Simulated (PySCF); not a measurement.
# C7H15P at 2 levels of theory: results, times and hardware

C7H15P (SMILES CCCP1CC(C)C1) has 23 atoms, and is taken here as neutral and with spin multiplicity 1. An NMR calculation at the PBE0/pcSseg-1 level (218 basis functions) needed 39 s in PySCF, on 1 thread of an Arm Neoverse V1. Every run below took under a minute.

Neighbour distances: C–P 1.86 to 1.88 Å, C–C 1.52 to 1.54 Å, C–H 1.10 Å. NMR calculations, run with PySCF 2.14.0 (with in-house routines). Settings: pcSseg-1 (218 functions); density fitting. Each one ran with 1 thread of an Arm Neoverse V1.
- KT3: 56 s; mean C shielding 152.7 ppm, mean H shielding 29.83 ppm, HOMO–LUMO gap 5.12 eV
- PBE0 (continuum solvent, methanol): 39 s; mean C shielding 157.1 ppm, mean H shielding 29.75 ppm, HOMO–LUMO gap 7.20 eV

No cost ratio is given, since the runs differ in settings.

Times are wall-clock times, each measured once on a shared host, where other jobs can slow it. The results hold for the settings shown, and need not be converged.
